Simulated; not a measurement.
# Timings for CHSeSi2: r²SCAN, CCSD(T) and more

CHSeSi2 has 5 atoms, and is taken here with a charge of +1 and with spin multiplicity 1. A run at the CCSD(T)/def2-TZVP level (159 basis functions) needed 26 s, on 2 threads of an Arm Neoverse V2.

Neighbour distances: Si–Se 2.42 Å, C–Se 2.16 Å, Si–C 1.89 Å, C–H 1.11 Å. Single points, computed with an electronic-structure code. Hardware for each run: 2 threads of an Arm Neoverse V2.
- PBE0 (def2-TZVPD, 189 functions; also forces): 6.3 s; energy −3018.39318 hartree, HOMO–LUMO gap 4.62 eV
- CCSD(T) (def2-TZVP, 159 functions; 20 frozen orbitals): 26 s; energy −3016.54810 hartree, correlation energy −0.65513 hartree

No ratio is drawn from the two times, since the runs differ in settings.

Another geometry was used too. Neighbour distances: Si–Se 2.43 Å, C–Se 2.08 Å, Si–C 1.90 Å, C–H 1.09 Å. Single point, run with an electronic-structure code. Settings: def2-SVP (87 functions); no search from other starts. r²SCAN-D4 took 1.4 s on 2 threads of an Arm Neoverse V2. Result: energy −3018.34088 hartree.

The CCSD(T)/def2-TZVP run was launched with `dft run input.yaml --threads 2 --pin off --max-ram 4350MiB --events-out events.jsonl --progress --plain --runs-dir runs`.

Times are wall-clock times, each measured once on a host shared with other jobs, which makes it rough. The program was a development build of December 2026, and later builds may differ in speed. Unless noted, its times include a search for a lower state from other starts. The results hold for the settings shown, and need not be converged.
